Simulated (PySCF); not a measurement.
# How long does B3LYP take for CH5F3GaN?

CH5F3GaN (SMILES [NH3+][GaH2-][C](F)(F)F) has 11 atoms, and is taken here as neutral and with spin multiplicity 1. An NMR calculation at the B3LYP/pcSseg-1 level (151 basis functions) needed 15 s in PySCF, on 1 thread of an Arm Neoverse V1. Every run below took under a minute.

Neighbour distances include: Ga–N 2.13 Å, Ga–C 2.03 Å, C–F 1.34 to 1.36 Å, Ga–H 1.57 Å. NMR calculations, run with PySCF 2.14.0 (with in-house routines). Settings: pcSseg-1 (151 functions); density fitting. Each run used 1 thread of an Arm Neoverse V1.

| Method | Mean C shielding (ppm) | Mean H shielding (ppm) | HOMO–LUMO gap (eV) | Wall time |
| --- | --- | --- | --- | --- |
| KT2 | 40.4 | 28.34 | 5.39 | 20 s |
| PBE | 31.0 | 28.39 | 5.38 | 20 s |
| B3LYP | 32.6 | 28.56 | 7.17 | 15 s |
| LC-ωPBE | 43.6 | 28.56 | 12.71 | 27 s |
| PBE0 | 41.0 | 28.45 | 7.74 | 15 s |

On like hardware and at like settings, PBE0 took about 0.76 times as long as PBE. A ratio under one can come from fewer iterations or a quieter host.

Times are wall-clock times, each measured once on a host shared with other jobs, which makes it rough. Results belong to these settings; their convergence is not shown here.
